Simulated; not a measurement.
The cost of calculations on C2H5Si

C2H5Si has 8 atoms, and is taken here as neutral and with spin multiplicity 2. A run at the CCSD(T)/def2-TZVPP level (174 basis functions) finished in 2.9 min, on 2 threads of an Intel Xeon Platinum 8259CL (Cascade Lake). Every run below took under five minutes.

Neighbour distances: Si–C 1.70 to 1.88 Å, C–H 1.08 to 1.09 Å. Single points, computed with an electronic-structure code. Settings: def2-TZVPP (174 functions); unrestricted. Each run used 2 threads of an Intel Xeon Platinum 8259CL (Cascade Lake).

Method     Energy (hartree)  Correlation energy (hartree)  Wall time  Notes
PBE-D4     −368.40291        –                             6.0 s
r²SCAN-D4  −368.58491        –                             13 s
B3LYP-D4   −368.69365        –                             11 s
PBE0-D4    −368.44013        –                             8.5 s
ωB97M-V    −368.58500        –                             25 s
CCSD(T)    −368.03032        −0.49542                      2.9 min    7 frozen orbitals

No ratio to PBE-D4 is drawn for the higher levels, because of different settings or searches for a lower state. ⟨S²⟩ of the unrestricted determinant reaches 1.09, against 0.75 for a pure spin state. The T1 diagnostic reaches 0.049, so coupled cluster is less dependable here than usual.

Another geometry was used too. Neighbour distances: Si–C 1.72 to 1.89 Å, C–H 1.09 to 1.10 Å. Single points, run with an electronic-structure code. Settings: def2-TZVP (129 functions); unrestricted. Each run used 1 thread of an Arm Neoverse V1.

Method  Energy (hartree)  Correlation energy (hartree)  Wall time  Notes
PBE     −368.39624        –                             6.0 s
HF      −367.53249        –                             5.4 s
MP2     −367.94326        −0.41076                      11 s       7 frozen orbitals

No ratio to PBE is drawn for MP2, because of searches for a lower state. ⟨S²⟩ of the unrestricted determinant reaches 1.13, against 0.75 for a pure spin state.

The CCSD(T)/def2-TZVPP run was launched with:
    dft run in.yaml --threads 2 --pin off --events-out ev --progress --plain --max-ram 4352MiB

Times are wall-clock times, each measured once on a shared host, where other jobs can slow it. The times of the program are those of a development build of December 2026. Unless noted, its times include a search for a lower state from other starts. The results hold for the settings shown, and need not be converged.
